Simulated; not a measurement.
# MgFeSiO4 at 3 levels of theory: results, times and hardware

The system is a periodic cell of composition MgFeSiO4. A run at the r²SCAN level (28 atoms, 4×5×2 k mesh) needed 2.2 min, on 8 threads of an AMD EPYC 7R43 (Zen 3).

Cell: 28 atoms, space group Pnma, edges of 6.145, 4.818 and 10.516 Å, angles of 90°, 11.12 Å³ per atom. Single points with forces, stress and field gradients, run with an electronic-structure code. Settings: a 4×5×2 k mesh; spin-polarised. Each run used 8 threads of an AMD EPYC 7R43 (Zen 3).
- LDA+U (plane waves to 420 eV with PAW (an earlier set); U = 4 eV on Fe; also populations): 2.3 min; gap 2.73 eV, pressure −9.9 GPa, largest force 0.299 eV/Å, net moment 16.00 μB
- PBEsol (plane waves to 460 eV with PAW with unfrozen cores): 11 min; gap 0.22 eV, pressure −6.2 GPa, largest force 0.169 eV/Å, net moment 16.00 μB
- r²SCAN (plane waves to 500 eV with PAW (an earlier set); also populations and fields on a grid): 2.2 min; gap 1.14 eV, pressure −6.9 GPa, net moment 16.00 μB

No ratio to LDA+U is drawn for r²SCAN, since the runs differ in settings.

The r²SCAN run was launched with `dft run input.yaml --threads 8 --pin off --max-ram 18432MiB --backend cpu --events-out ev --progress --plain --runs-dir out`.

Times are wall-clock times, each measured once on a host shared with other jobs, which makes it rough. The program was a development build of December 2026, and later builds may differ in speed. With spin, its times can include a search for a lower state. Gaps are read on the k mesh, which can miss the band edges. Some runs may not have reached the lowest state. Results belong to these settings; their convergence is not shown here.
